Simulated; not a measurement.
# The cost of calculations on C8H20Cl2N2Ti

C8H20Cl2N2Ti has 33 atoms, and is taken here as neutral and with spin multiplicity 1. A run at the RPA@PBE/def2-SVP level (307 basis functions) needed 33 s, on 4 threads of an Arm Neoverse V2, building on an earlier run. Every run below took under a minute.

Neighbour distances include: Ti–Cl 2.24 to 2.26 Å, Ti–N 1.85 to 1.86 Å, Ti–C 2.73 to 2.75 Å, C–N 1.45 to 1.46 Å. Single points, computed with an electronic-structure code. Settings: def2-SVP (307 functions); no search from other starts; started from an earlier run. Each one ran with 4 threads of an Arm Neoverse V2.
- PBE-D4: 11 s; energy −2194.64492 hartree, HOMO–LUMO gap 2.75 eV
- r²SCAN-D4 (also forces): 25 s; energy −2195.45649 hartree, HOMO–LUMO gap 3.04 eV, dipole 4.45 D
- PBE0-D4: 23 s; energy −2194.79095 hartree, HOMO–LUMO gap 4.93 eV
- MP2 (25 frozen orbitals): 23 s; energy −2192.46559 hartree, correlation energy −2.10966 hartree
- RPA@PBE (25 frozen orbitals): 33 s; energy −2193.61282 hartree, correlation energy −3.40639 hartree

No ratio to PBE-D4 is drawn for the higher levels, because of different settings or a start from an earlier run.

The RPA@PBE run was launched with `dft run in.yaml --threads 4 --pin off --events-out ev --progress --plain --max-ram 6963MiB`.

Times are wall-clock times, each measured once on a host shared with other jobs, which makes it rough. The times of the program are those of a development build of December 2026. Results belong to these settings; their convergence is not shown here.
